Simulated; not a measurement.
# CH2ClF2 at 12 levels of theory: results, times and hardware

CH2ClF2 has 6 atoms, and is taken here with a charge of −1 and with spin multiplicity 1. A run at the CCSD(T)/def2-TZVPPD level (202 basis functions) took 63 s, on 4 threads of an Arm Neoverse V1. Every run below took under five minutes.

Neighbour distances: C–Cl 1.81 Å, C–F 1.38 Å, C–H 1.09 to 1.15 Å. No bond of normal length joins F and CH2ClF, which come within 1.50 Å. Single points, run with an electronic-structure code. Hardware for each run: 4 threads of an Arm Neoverse V1.

| Method | Basis | Energy (hartree) | Correlation energy (hartree) | HOMO–LUMO gap (eV) | Wall time | Notes |
| --- | --- | --- | --- | --- | --- | --- |
| LDA | def2-TZVPPD (202 functions) | −696.23197 | – | – | 0.80 s |  |
| PBE-D4 | def2-TZVPPD (202 functions) | −698.93187 | – | – | 1.4 s |  |
| B97M-V | def2-TZVPPD (202 functions) | −699.15054 | – | – | 6.0 s |  |
| r²SCAN-D4 | def2-TZVPPD (202 functions) | −699.21195 | – | – | 2.9 s |  |
| HF | STO-3G (26 functions) | −688.91761 | – | – | 0.10 s |  |
| B3LYP-D4 | def2-TZVPPD (202 functions) | −699.37827 | – | – | 2.2 s |  |
| PBE0-D4 | def2-TZVPPD (202 functions) | −698.96125 | – | 5.25 | 1.8 s |  |
| ωB97M-V | def2-TZVPPD (202 functions) | −699.25678 | – | – | 5.5 s |  |
| B2PLYP | def2-TZVPPD (202 functions) | −699.08196 | – | – | 3.4 s | 8 frozen orbitals |
| MP2 | def2-QZVPPD (340 functions) | −698.52514 | −0.98402 | – | 8.5 s | 8 frozen orbitals |
| RPA@PBE | def2-TZVPPD (202 functions) | −698.86939 | −1.40603 | – | 3.3 s | 8 frozen orbitals |
| CCSD(T) | def2-TZVPPD (202 functions) | −698.48177 | −0.96196 | – | 63 s | 8 frozen orbitals |

On like hardware and at like settings, B2PLYP/def2-TZVPPD took about 2.5 times as long as PBE-D4/def2-TZVPPD, RPA@PBE/def2-TZVPPD about 2.5 times and CCSD(T)/def2-TZVPPD about 47 times. No ratio to PBE-D4/def2-TZVPPD is drawn for MP2/def2-QZVPPD, since the runs differ in settings.

The CCSD(T)/def2-TZVPPD run was launched with `dft run in.yaml --threads 4 --pin off --events-out ev --progress --plain --max-ram 9574MiB`.

Each time is the wall time of a single run on a host shared with other jobs, which makes it rough. The program was a development build of December 2026, and later builds may differ in speed. Unless noted, its times include a search for a lower state from other starts. The results hold for the settings shown, and need not be converged.
